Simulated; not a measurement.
# Timings for LaZn2: PBE and r²SCAN

The system is a crystal of composition LaZn2. A run at the r²SCAN level (3 atoms, 12×12×14 k mesh) took 97 s, on 1 thread of an Intel Xeon Platinum 8259CL (Cascade Lake). Every run below took under five minutes.

Cell: 3 atoms, space group P6/mmm, edges of 4.648, 4.648 and 3.689 Å, angles of 90°, 90° and 120°, 23.01 Å³ per atom. Single points with forces, stress, bands on a path, DOS, Bader charges, populations and fields on a grid, computed with an electronic-structure code. Settings: a 12×12×14 k mesh; no spin polarisation. Each one ran with 1 thread of an Intel Xeon Platinum 8259CL (Cascade Lake).

| Method | Basis | Gap (eV) | Pressure (GPa) | Wall time |
| --- | --- | --- | --- | --- |
| PBE | PAW, 420 eV | none | 0.0 | 64 s |
| r²SCAN | PAW, 500 eV | none | −0.8 | 97 s |

No cost ratio is given, since the runs differ in settings.

The r²SCAN run was launched with `dft run input.yaml --threads 1 --pin off --max-ram 2560MiB --backend cpu --events-out ev --progress --plain --runs-dir out`.

Times are wall-clock times, each measured once on a host shared with other jobs, which makes it rough. The times of the program are those of a development build of December 2026. The results hold for the settings shown, and need not be converged.
